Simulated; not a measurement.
# What PBE and r²SCAN cost for SrYCoO4

The system is a crystal of composition SrYCoO4. A run at the r²SCAN level (7 atoms, 10×10×10 k mesh) finished in 45 s, on 2 threads of an Arm Neoverse V2. Every run below took under a minute.

Cell: 7 atoms, space group I4mm, edges of 6.522 Å, angles of 146.8°, 146.8° and 47.6°, 11.82 Å³ per atom. Single points with forces, stress and bands on a path, run with an electronic-structure code. Settings: a 10×10×10 k mesh; no spin polarisation. Hardware for each run: 2 threads of an Arm Neoverse V2.

| Method | Basis | Gap (eV) | Pressure (GPa) | Largest force (eV/Å) | Wall time |
| --- | --- | --- | --- | --- | --- |
| PBE | PAW, 420 eV | none | 3.8 | 0.610 | 16 s |
| r²SCAN | PAW, 500 eV | 0.67 | 0.0 | 0.003 | 45 s |

No cost ratio is given, since the runs differ in settings.

The r²SCAN run was launched with `dft run input.yaml --threads 2 --pin off --max-ram 3686MiB --backend cpu --events-out ev --progress --plain --runs-dir out`.

Times are wall-clock times, each measured once on a shared host, where other jobs can slow it. The program was a development build of December 2026, and later builds may differ in speed. Gaps are read on the k mesh, which can miss the band edges. The results hold for the settings shown, and need not be converged.
